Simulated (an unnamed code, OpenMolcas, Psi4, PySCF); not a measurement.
# BF2: results and run times by method

BF2 has 3 atoms, and is taken here with a charge of +2 and with spin multiplicity 2. A run at the CCSD(T)/cc-pVTZ level (90 basis functions) needed 34 s in the unnamed code, on 1 thread of an Arm Neoverse V2.

Neighbour distances: B–F 1.23 Å. Single points, computed with the unnamed code. Settings: cc-pVTZ (90 functions); unrestricted. Each one ran with 1 thread of an Arm Neoverse V2.

| Method | Energy (hartree) | Correlation energy (hartree) | Wall time | Notes |
| --- | --- | --- | --- | --- |
| PBE | −223.17080 | – | 17 s |  |
| revPBE | −223.32738 | – | 17 s |  |
| r²SCAN | −223.29357 | – | 45 s |  |
| HF | −222.46135 | – | 5.7 s |  |
| B3LYP | −223.38287 | – | 19 s |  |
| HSE06 | −223.14548 | – | 38 s |  |
| ωB97M-V | −223.32438 | – | 3.5 min |  |
| B2PLYP | −223.25120 | – | 62 s | 3 frozen orbitals |
| MP2 | −222.96737 | −0.50602 | 6.3 s | 3 frozen orbitals |
| RPA@PBE | −223.26905 | −0.87382 | 32 s | 3 frozen orbitals |
| CCSD(T) | −223.00836 | −0.54701 | 34 s | 3 frozen orbitals |

No ratio to PBE is drawn for the higher levels, because of different settings or searches for a lower state. MP2 gives 93 % of the correlation energy of CCSD(T). The T1 diagnostic reaches 0.086, so coupled cluster is less dependable here than usual.

Another geometry was used too. Neighbour distances: B–F 1.22 Å. Single points, run with PySCF 2.14.0. Settings: STO-3G (15 functions); unrestricted. Each run used 1 thread of an Intel Xeon Platinum 8488C (Sapphire Rapids).

| Method | Energy (hartree) | Correlation energy (hartree) | Notes |
| --- | --- | --- | --- |
| PBE | −220.03240 | – |  |
| r²SCAN | −220.18765 | – |  |
| PBE0 | −220.05228 | – |  |
| B2PLYP | −220.01654 | – | 3 frozen orbitals |
| MP2 | −219.51073 | −0.09028 | 3 frozen orbitals |
| CISD | −219.54625 | −0.12579 | 3 frozen orbitals |
| CCSD(T) | −219.55564 | −0.13518 | 3 frozen orbitals |
| CCSDT | −219.55838 | −0.13792 | 3 frozen orbitals |

⟨S²⟩ of the unrestricted determinant reaches 0.94, against 0.75 for a pure spin state. CCSDT lies 2.74 millihartree below CCSD(T).

Neighbour distances: B–F 1.23 Å. Single points, run with Psi4 1.11. Settings: cc-pVTZ (90 functions); unrestricted. Hardware for each run: 1 thread of an Intel Xeon at 2.5 GHz (Skylake/Cascade Lake).

| Method | Energy (hartree) | Correlation energy (hartree) | Notes |
| --- | --- | --- | --- |
| BLYP | −223.38710 | – |  |
| M06-L | −223.36208 | – |  |
| HF | −222.44646 | – | also forces |
| ωB97M-V | −223.32438 | – |  |
| B2PLYP | −223.25120 | – | 3 frozen orbitals; density fitting for correlation |
| MP2 | −222.96894 | −0.52247 | 3 frozen orbitals |
| MP3 | −222.97309 | −0.52663 | 3 frozen orbitals |
| CCSD(T) | −223.00960 | −0.56313 | 3 frozen orbitals |

MP2 gives 93 % of the correlation energy of CCSD(T). The T1 diagnostic reaches 0.048, so coupled cluster is less dependable here than usual.

The geometry is the same as just above. Single points, run with OpenMolcas 26.06. Settings: cc-pVTZ (90 functions). Each run used 1 thread of an Intel Xeon Platinum 8259CL (Cascade Lake).

| Method | Energy (hartree) | Notes |
| --- | --- | --- |
| PBE | −223.17080 | unrestricted |
| r²SCAN | −223.29357 | unrestricted |
| HF | −222.44646 | unrestricted |
| PBE0 | −223.15404 | unrestricted |
| CCSD(T) | −223.00988 | 3 frozen orbitals; restricted open-shell |

The CCSD(T)/cc-pVTZ (unnamed code) run was launched with `dft run in.yaml --threads 1 --pin off --max-ram 3480MiB --events-out events.jsonl --progress --plain --runs-dir runs`.

Times are wall-clock times, each measured once on a shared host, where other jobs can slow it. The times of the unnamed code are those of a development build of December 2026. Unless noted, its times include a search for a lower state from other starts. Results belong to these settings; their convergence is not shown here.
